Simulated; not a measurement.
# How long does CCSD(T) take for SiPTe?

SiPTe (SMILES P#[Si][Te]) has 3 atoms, and is taken here as neutral and with spin multiplicity 2. A run at the CCSD(T)/def2-SVP level (62 basis functions) needed 17 s, on 1 thread of an AMD EPYC (Zen 3).

Neighbour distances: Si–Te 2.31 Å, Si–P 2.04 Å. Single points, computed with an electronic-structure code. Settings: unrestricted; core potential. Each run used 1 thread of an AMD EPYC (Zen 3).
- PBE0 (def2-TZVPD, 145 functions; also forces): 39 s; energy −898.62044 hartree, dipole 0.82 D
- MP2 (def2-TZVPP, 134 functions; 14 frozen orbitals): 45 s; energy −897.33937 hartree, correlation energy −0.67316 hartree
- CCSD(T) (def2-SVP, 62 functions; 14 frozen orbitals): 17 s; energy −896.77034 hartree, correlation energy −0.33370 hartree

No ratio to PBE0/def2-TZVPD is drawn for MP2/def2-TZVPP or CCSD(T)/def2-SVP, since the runs differ in settings. ⟨S²⟩ of the unrestricted determinant reaches 1.14, against 0.75 for a pure spin state.

Another geometry was used too. Neighbour distances: Si–Te 2.35 Å, Si–P 2.07 Å. Single point, run with an electronic-structure code. Settings: def2-SVP (62 functions); unrestricted; no search from other starts; core potential. r²SCAN-D4 took 7.5 s on 1 thread of an AMD EPYC (Zen 3). Result: energy −898.69110 hartree.

The CCSD(T)/def2-SVP run was launched with `dft run input.yaml --threads 1 --pin off --max-ram 2610MiB --events-out events.jsonl --progress --plain --runs-dir runs`.

Each time is the wall time of a single run on a shared host, where other jobs can slow it. The times of the program are those of a development build of December 2026. Unless noted, its times include a search for a lower state from other starts. The results hold for the settings shown, and need not be converged.
